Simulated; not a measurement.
Timings for WH2O: PBE, CCSDT(Q) and more

WH2O has 4 atoms, and is taken here with a charge of +1 and with spin multiplicity 4, which need not be its ground state. A run at the CCSDT(Q)/def2-TZVPP level (115 basis functions) took 2.2 min, on one NVIDIA H100 GPU and 2 threads of an AMD EPYC 7R13 (Zen 3). Every run below took under five minutes.

Neighbour distances: W–O 2.15 Å, O–H 0.97 Å. Single points, run with an electronic-structure code. Settings: def2-TZVPP (115 functions); core potential.

Method    Energy (hartree)  Correlation energy (hartree)  Wall time  Hardware                                            Notes
LDA       −142.44317        –                             12 s       1 × NVIDIA H100 + 2 threads, AMD EPYC 7R13 (Zen 3)  unrestricted
PBE       −143.09859        –                             9.0 s      1 × NVIDIA H100 + 2 threads, AMD EPYC 7R13 (Zen 3)  unrestricted
r²SCAN    −143.15591        –                             40 s       1 × NVIDIA H100 + 2 threads, AMD EPYC 7R13 (Zen 3)  unrestricted; also forces
HF        −142.17126        –                             51 s       1 thread, AMD EPYC 7R13 (Zen 3)                     unrestricted
B3LYP     −143.17556        –                             13 s       1 × NVIDIA H100 + 2 threads, AMD EPYC 7R13 (Zen 3)  unrestricted
PBE0      −143.06198        –                             8.0 s      1 × NVIDIA H100 + 2 threads, AMD EPYC 7R13 (Zen 3)  unrestricted; also forces
ωB97M-V   −143.03455        –                             37 s       1 × NVIDIA H100 + 2 threads, AMD EPYC 7R13 (Zen 3)  unrestricted; also forces
B2PLYP    −142.90672        –                             15 s       1 × NVIDIA H100 + 2 threads, AMD EPYC 7R13 (Zen 3)  5 frozen orbitals; unrestricted
RPA@PBE   −142.71807        −0.57385                      14 s       1 × NVIDIA H100 + 2 threads, AMD EPYC 7R13 (Zen 3)  5 frozen orbitals; unrestricted
CCSD(T)   −142.52123        −0.38223                      88 s       1 × NVIDIA H100 + 2 threads, AMD EPYC 7R13 (Zen 3)  5 frozen orbitals; restricted open-shell; also forces
CCSDT(Q)  −142.52631        −0.38730                      2.2 min    1 × NVIDIA H100 + 2 threads, AMD EPYC 7R13 (Zen 3)  5 frozen orbitals; restricted open-shell

No ratio to PBE is drawn for the higher levels, because of different settings or searches for a lower state. ⟨S²⟩ of the unrestricted determinant reaches 4.71, against 3.75 for a pure spin state. CCSDT(Q) lies 5.08 millihartree below CCSD(T).

The CCSDT(Q) run was launched with:
    dft run in.yaml --threads 2 --pin off --events-out ev --progress --plain --max-ram 16896MiB --backend cuda --devices 0, --max-vram 18GiB

Times are wall-clock times, each measured once on a host shared with other jobs, which makes it rough. Other jobs may have used the GPU too. The times of the program are those of a development build of December 2026. Unless noted, its times include a search for a lower state from other starts. The results hold for the settings shown, and need not be converged.
